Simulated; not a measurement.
# ZnSi2H4 at 2 levels of theory: results, times and hardware

ZnSi2H4 (SMILES [SiH][Zn][SiH3]) has 7 atoms, and is taken here as neutral and with spin multiplicity 1. A run at the r²SCAN-D4/def2-SVP level (87 basis functions) needed 1.1 s, on 1 thread of an AMD EPYC 9R45 (Zen 5). Every run below took under ten seconds.

Neighbour distances: Zn–Si 2.36 to 2.48 Å, Si–H 1.47 to 1.51 Å. Single points, computed with an electronic-structure code. Each one ran with 1 thread of an AMD EPYC 9R45 (Zen 5).
- r²SCAN-D4 (def2-SVP, 87 functions; no search from other starts): 1.1 s; energy −2360.16413 hartree, HOMO–LUMO gap 0.82 eV
- HF (STO-3G, 40 functions): 0.86 s; energy −2330.74624 hartree

No ratio is drawn from the two times, since the runs differ in settings.

The r²SCAN-D4/def2-SVP run was launched with `dft run input.yaml --threads 1 --pin off --max-ram 2610MiB --events-out events.jsonl --progress --plain --runs-dir runs`.

Each time is the wall time of a single run on a shared host, where other jobs can slow it. The program was a development build of December 2026, and later builds may differ in speed. Unless noted, its times include a search for a lower state from other starts. Results belong to these settings; their convergence is not shown here.
